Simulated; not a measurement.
# How long does CCSD(T) take for C5H10FNO?

C5H10FNO (SMILES CNC(=O)C(C)(C)F) has 18 atoms, and is taken here as neutral and with spin multiplicity 1. A run at the CCSD(T)/def2-SVP level (162 basis functions) took 61 s, on 4 threads of an Arm Neoverse V2. Every run below took under five minutes.

Neighbour distances include: C–F 1.41 Å, C–O 1.22 Å, C–N 1.35 to 1.45 Å, C–C 1.52 to 1.54 Å. Single points, computed with an electronic-structure code. Hardware for each run: 4 threads of an Arm Neoverse V2.

| Method | Basis | Energy (hartree) | Correlation energy (hartree) | Wall time | Notes |
| --- | --- | --- | --- | --- | --- |
| MP2 | def2-TZVPP (388 functions) | −425.64597 | −1.53682 | 11 s | 8 frozen orbitals |
| CCSD(T) | def2-SVP (162 functions) | −424.95353 | −1.33472 | 61 s | 8 frozen orbitals |

No ratio is drawn from the two times, since the runs differ in settings.

Another geometry was used too. Neighbour distances include: C–F 1.40 Å, C–O 1.21 Å, C–N 1.34 to 1.44 Å, C–C 1.52 to 1.54 Å. Single point, run with an electronic-structure code. Settings: def2-SVP (162 functions); no search from other starts. r²SCAN-D4 took 2.3 s on 4 threads of an Arm Neoverse V2. Result: energy −425.85410 hartree.

The CCSD(T)/def2-SVP run was launched with `dft run input.yaml --threads 4 --pin off --max-ram 7830MiB --events-out events.jsonl --progress --plain --runs-dir runs`.

Each time is the wall time of a single run on a host shared with other jobs, which makes it rough. The program was a development build of December 2026, and later builds may differ in speed. Unless noted, its times include a search for a lower state from other starts. The results hold for the settings shown, and need not be converged.
